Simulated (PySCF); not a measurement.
# What mPW1PW91 and PBE0 cost for C4H14Si4

C4H14Si4 (SMILES C[SiH]1[SiH2][SiH2][SiH]1C1CC1) has 22 atoms, and is taken here as neutral and with spin multiplicity 1. An NMR calculation at the PBE0/pcSseg-1 level (234 basis functions) needed 96 s in PySCF, on 1 thread of an Arm Neoverse N1. Every run below took under five minutes.

Neighbour distances include: Si–Si 2.36 to 2.37 Å, Si–C 1.88 to 1.89 Å, C–C 1.49 to 1.51 Å, Si–H 1.50 Å. NMR calculations, computed with PySCF 2.14.0 (with in-house routines). Settings: pcSseg-1 (234 functions); density fitting. Each one ran with 1 thread of an Arm Neoverse N1.
- PBE0 (also field gradients): 96 s; mean C shielding 185.4 ppm, mean H shielding 29.26 ppm, HOMO–LUMO gap 6.16 eV
- mPW1PW91: 92 s; mean C shielding 184.5 ppm, mean H shielding 29.33 ppm, HOMO–LUMO gap 6.18 eV

No cost ratio is given, since the runs differ in settings.

Times are wall-clock times, each measured once on a host shared with other jobs, which makes it rough. Results belong to these settings; their convergence is not shown here.
